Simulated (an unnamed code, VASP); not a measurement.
# Timings for HfS: r²SCAN

The system is a crystal of composition HfS. A relaxation of cell and atoms at the r²SCAN level (2 atoms, 14×14×14 k mesh) finished in 57 s in the unnamed code, on 1 thread of an Arm Neoverse V2.

Starting cell: 2 atoms, space group Fm-3m, edges of 3.695 Å, angles of 60°, 17.83 Å³ per atom. Relaxation of cell and atoms, computed with the unnamed code. Further output: fields on a grid. Settings: plane waves to 500 eV with PAW; a 14×14×14 k mesh; no spin polarisation. r²SCAN took 57 s on 1 thread of an Arm Neoverse V2. Result: relaxed volume 17.06 Å³/atom, no gap.

Another cell: 2 atoms, space group Fm-3m, edges of 3.655 Å, angles of 60°, 17.27 Å³ per atom. Single point, computed with VASP 6.6.1. Settings: plane waves to 520 eV with PAW (Hf_pv, S); a 14×14×14 k mesh; no spin polarisation; PBE. Result: no gap, pressure −0.9 GPa.

The r²SCAN run was launched with `dft run input.yaml --threads 1 --pin off --max-ram 2560MiB --backend cpu --events-out ev --progress --plain --runs-dir out`.

Times are wall-clock times, each measured once on a host shared with other jobs, which makes it rough. The unnamed code was a development build of December 2026, and later builds may differ in speed. Results belong to these settings; their convergence is not shown here.
